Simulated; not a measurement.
# Zn3Ga5N5O3: results and run times by method

The system is a periodic cell of composition Zn3Ga5N5O3. A run at the HSE06 level (96 atoms, 1×1×1 k mesh) took 76 s, on one NVIDIA H100 GPU and 4 threads of an AMD EPYC 7R13 (Zen 3). Every run below took under five minutes.

Cell: 96 atoms, space group P1, edges of 9.672, 11.159 and 10.420 Å, angles of 90°, 11.71 Å³ per atom. Single point with forces, populations and analysis of states, computed with an electronic-structure code. Settings: plane waves to 420 eV with PAW; a 1×1×1 k mesh; no spin polarisation. HSE06 took 76 s on one NVIDIA H100 GPU and 4 threads of an AMD EPYC 7R13 (Zen 3). Result: gap 0.37 eV, largest force 0.471 eV/Å.

Starting cell: 96 atoms, space group P1, edges of 9.602, 11.087 and 10.393 Å, angles of 90°, 11.53 Å³ per atom. Relaxation of the atoms and part of the cell, computed with an electronic-structure code. Further output: populations and fields on a grid. Settings: plane waves to 420 eV with PAW; a 1×1×1 shifted k mesh; no spin polarisation; symmetry off. PBEsol took 23 s on one NVIDIA H100 GPU and 4 threads of an AMD EPYC 7R13 (Zen 3). Result: relaxed volume 11.71 Å³/atom, gap 0.49 eV.

The HSE06 run was launched with `dft run in.yaml --threads 4 --pin off --max-ram 42750MiB --runs-dir r --events-out ev --progress --plain --backend cuda --devices 0, --max-vram 37GiB`.

Each time is the wall time of a single run on a shared host, where other jobs can slow it. Other jobs may have used the GPU too. The times of the program are those of a development build of December 2026. Gaps are read on the k mesh, which can miss the band edges. The results hold for the settings shown, and need not be converged.
